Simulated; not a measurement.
# C5H7FO2Si at 3 levels of theory: results, times and hardware

C5H7FO2Si (SMILES CC#CCC(=O)O[SiH2]F) has 16 atoms, and is taken here as neutral and with spin multiplicity 1. A run at the CCSD(T)/def2-SVP level (165 basis functions) needed 73 s, on 4 threads of an Arm Neoverse V1.

Neighbour distances include: Si–F 1.62 Å, Si–O 1.71 Å, C–O 1.21 to 1.34 Å, C–C 1.21 to 1.52 Å. Single points, run with an electronic-structure code. Each run used 4 threads of an Arm Neoverse V1.
- MP2 (def2-TZVPP, 388 functions; 13 frozen orbitals): 14 s; energy −733.39986 hartree, correlation energy −1.61706 hartree
- CCSD(T) (def2-SVP, 165 functions; 13 frozen orbitals): 73 s; energy −732.53403 hartree, correlation energy −1.38898 hartree

No ratio is drawn from the two times, since the runs differ in settings.

Another geometry was used too. Neighbour distances include: Si–F 1.60 Å, Si–O 1.64 Å, C–O 1.20 to 1.33 Å, C–C 1.20 to 1.51 Å. Single point, run with an electronic-structure code. Settings: def2-SVP (165 functions); no search from other starts. r²SCAN-D4 took 2.0 s on 4 threads of an Arm Neoverse V1. Result: energy −733.88577 hartree.

The CCSD(T)/def2-SVP run was launched with `dft run input.yaml --threads 4 --pin off --max-ram 7830MiB --events-out events.jsonl --progress --plain --runs-dir runs`.

Times are wall-clock times, each measured once on a shared host, where other jobs can slow it. The times of the program are those of a development build of December 2026. Unless noted, its times include a search for a lower state from other starts. Results belong to these settings; their convergence is not shown here.
